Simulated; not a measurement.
CH2F2Ga: results and run times by method

CH2F2Ga (SMILES F[C+](F)[GaH2]) has 6 atoms, and is taken here with a charge of +1 and with spin multiplicity 1. A run at the CCSD(T)/def2-TZVP level (153 basis functions) needed 43 s, on 2 threads of an Arm Neoverse V1. Every run below took under a minute.

Neighbour distances: Ga–C 2.18 Å, C–F 1.28 Å, Ga–H 1.54 to 1.59 Å. Single points, computed with an electronic-structure code. Each run used 2 threads of an Arm Neoverse V1.

Method     Basis                    Energy (hartree)  Wall time  Notes
r²SCAN-D4  def2-SVP (84 functions)  −2162.92246       1.2 s      no search from other starts
HF         STO-3G (35 functions)    −2135.25052       0.16 s

No ratio is drawn from the two times, since the runs differ in settings.

Another geometry was used too. Neighbour distances: Ga–C 2.19 Å, C–F 1.26 Å, Ga–H 1.53 Å. Single point, computed with an electronic-structure code. Settings: def2-TZVP (153 functions). CCSD(T) (12 frozen orbitals) took 43 s on 2 threads of an Arm Neoverse V1. Result: energy −2161.81480 hartree, correlation energy −0.88236 hartree.

The CCSD(T)/def2-TZVP run was launched with:
    dft run input.yaml --threads 2 --pin off --max-ram 4350MiB --events-out events.jsonl --progress --plain --runs-dir runs

Times are wall-clock times, each measured once on a host shared with other jobs, which makes it rough. The program was a development build of December 2026, and later builds may differ in speed. Unless noted, its times include a search for a lower state from other starts. Results belong to these settings; their convergence is not shown here.
